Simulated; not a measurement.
# CH5Cl2NSi at 6 levels of theory: results, times and hardware

CH5Cl2NSi (SMILES N[SiH](Cl)CCl) has 10 atoms, and is taken here as neutral and with spin multiplicity 3, which need not be its ground state. A run at the CCSD(T)/def2-SVP level (107 basis functions) took 7.7 min, on 1 thread of an Arm Neoverse N1. Every run below took under ten minutes.

Neighbour distances include: Si–Cl 2.07 Å, C–Cl 1.79 Å, Si–N 1.70 Å, Si–C 1.88 Å. Single points, computed with an electronic-structure code. Settings: unrestricted. Hardware for each run: 1 thread of an Arm Neoverse N1.

| Method | Basis | Energy (hartree) | Correlation energy (hartree) | Wall time | Notes |
| --- | --- | --- | --- | --- | --- |
| BLYP | def2-SVP (107 functions) | −1305.10332 | – | 51 s |  |
| PBE | def2-SVP (107 functions) | −1304.52178 | – | 52 s |  |
| HF | def2-SVP (107 functions) | −1302.55210 | – | 47 s |  |
| B3LYP | 6-31G* (97 functions) | −1305.61260 | – | 59 s |  |
| MP2 | def2-SVP (107 functions) | −1303.21539 | −0.66329 | 54 s | 17 frozen orbitals |
| CCSD(T) | def2-SVP (107 functions) | −1303.29685 | −0.74475 | 7.7 min | 17 frozen orbitals |

No ratio to PBE/def2-SVP is drawn for B3LYP/6-31G*, MP2/def2-SVP or CCSD(T)/def2-SVP, because of different settings or searches for a lower state. MP2/def2-SVP gives 89 % of the correlation energy of CCSD(T)/def2-SVP.

The CCSD(T)/def2-SVP run was launched with `dft run in.yaml --threads 1 --pin off --max-ram 2610MiB --events-out events.jsonl --progress --plain --runs-dir runs`.

Times are wall-clock times, each measured once on a host shared with other jobs, which makes it rough. The program was a development build of December 2026, and later builds may differ in speed. Unless noted, its times include a search for a lower state from other starts. Results belong to these settings; their convergence is not shown here.
